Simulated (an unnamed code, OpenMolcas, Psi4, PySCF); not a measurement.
RbCl at 19 levels of theory: results, times and hardware

RbCl has 2 atoms, and is taken here with a charge of +1 and with spin multiplicity 2. A run at the CCSD(T)/def2-TZVPP level (82 basis functions) needed 9.6 s in the unnamed code, on 1 thread of an Arm Neoverse V2. Every run below took under five minutes.

Neighbour distances: Rb–Cl 2.84 Å. Single points, computed with the unnamed code. Settings: unrestricted.

Method    Basis                      Energy (hartree)  Correlation energy (hartree)  Wall time  Hardware                   Notes
PBE       def2-TZVPP (82 functions)  −483.87891        –                             22 s       1 thread, Arm Neoverse V2  core potential
SVWN5     def2-TZVPP (82 functions)  −482.47983        –                             10 s       1 thread, Arm Neoverse V2  core potential
r²SCAN    def2-TZVPP (82 functions)  −484.05717        –                             79 s       1 thread, Arm Neoverse V2  core potential
HF        def2-TZVPP (82 functions)  −483.12906        –                             2.4 s      1 thread, Arm Neoverse V2  core potential
B3LYP     def2-TZVPP (82 functions)  −484.10047        –                             26 s       1 thread, Arm Neoverse V2  core potential
HSE06     def2-TZVPP (82 functions)  −483.91072        –                             26 s       1 thread, Arm Neoverse V2  core potential
PBE0      def2-TZVPP (82 functions)  −483.91997        –                             23 s       1 thread, Arm Neoverse V2  core potential
PBE-QIDH  def2-TZVPP (82 functions)  −483.78164        –                             27 s       1 thread, Arm Neoverse V2  5 frozen orbitals; core potential
MP2       def2-TZVPP (82 functions)  −483.37806        −0.24900                      3.3 s      1 thread, Arm Neoverse V2  5 frozen orbitals; core potential
RPA@PBE   def2-TZVPP (82 functions)  −483.56143        −0.44436                      29 s       1 thread, Arm Neoverse V2  5 frozen orbitals; core potential
CCSD(T)   def2-TZVPP (82 functions)  −483.41866        −0.28960                      9.6 s      1 thread, Arm Neoverse V2  5 frozen orbitals; core potential
CCSDT     STO-3G (31 functions)      −3362.20814       −0.01948                      2.4 s      1 thread, Arm Neoverse V1  19 frozen orbitals
CCSDT(Q)  STO-3G (31 functions)      −3362.20812       −0.01946                      4.8 s      1 thread, Arm Neoverse V1  19 frozen orbitals
CCSDTQ    STO-3G (31 functions)      −3362.20812       −0.01946                      2.0 min    1 thread, Arm Neoverse V1  19 frozen orbitals
full CI   STO-3G (31 functions)      −3362.20812       –                             2.4 s      1 thread, Arm Neoverse V1  19 frozen orbitals

No ratio to PBE/def2-TZVPP is drawn for the higher levels, because of different hardware or settings or searches for a lower state. MP2/def2-TZVPP gives 86 % of the correlation energy of CCSD(T)/def2-TZVPP.

The geometry is the same as above. Single points, run with Psi4 1.11. Settings: def2-TZVPP (82 functions); unrestricted; core potential. Hardware for each run: 1 thread of an Intel Xeon at 2.5 GHz (Skylake/Cascade Lake).

Method   Energy (hartree)  Correlation energy (hartree)  Notes
PBE      −483.87891        –                             also forces
M06-L    −484.07143        –                             also forces
HF       −483.12906        –                             also forces
B3LYP    −484.10047        –                             also forces
B2PLYP   −483.87140        –                             5 frozen orbitals; density fitting for correlation
MP2      −483.37806        −0.24900                      5 frozen orbitals
MP3      −483.40858        −0.27952                      5 frozen orbitals
CCSD(T)  −483.41866        −0.28960                      5 frozen orbitals

MP2 gives 86 % of the correlation energy of CCSD(T).

The geometry is the same as above. Single points, run with PySCF 2.14.0. Settings: STO-3G (31 functions); unrestricted. Each one ran with 1 thread of an Arm Neoverse V1.

Method   Energy (hartree)  Correlation energy (hartree)  Notes
PBE      −3363.47121       –
r²SCAN   −3364.21835       –
HF       −3362.17924       –
B3LYP    −3364.14535       –
B2PLYP   −3363.67874       –                             19 frozen orbitals
MP2      −3362.19554       −0.01630                      19 frozen orbitals
CISD     −3362.19826       −0.01902                      19 frozen orbitals
CCSD(T)  −3362.19860       −0.01936                      19 frozen orbitals
CCSDT    −3362.19864       −0.01940                      19 frozen orbitals

The geometry is the same as above. Single points, computed with OpenMolcas 26.06. Settings: def2-TZVPP (82 functions); core potential. Hardware for each run: 1 thread of an Arm Neoverse V1.

Method   Energy (hartree)  Notes
PBE      −483.87891        unrestricted
r²SCAN   −484.05721        unrestricted
HF       −483.12906        unrestricted
PBE0     −483.91997        unrestricted
CCSD(T)  −483.41860        5 frozen orbitals; restricted open-shell

The CCSD(T)/def2-TZVPP (unnamed code) run was launched with:
    dft run in.yaml --threads 1 --pin off --max-ram 3480MiB --events-out events.jsonl --progress --plain --runs-dir runs

Times are wall-clock times, each measured once on a shared host, where other jobs can slow it. The unnamed code was a development build of December 2026, and later builds may differ in speed. Unless noted, its times include a search for a lower state from other starts. The results hold for the settings shown, and need not be converged.
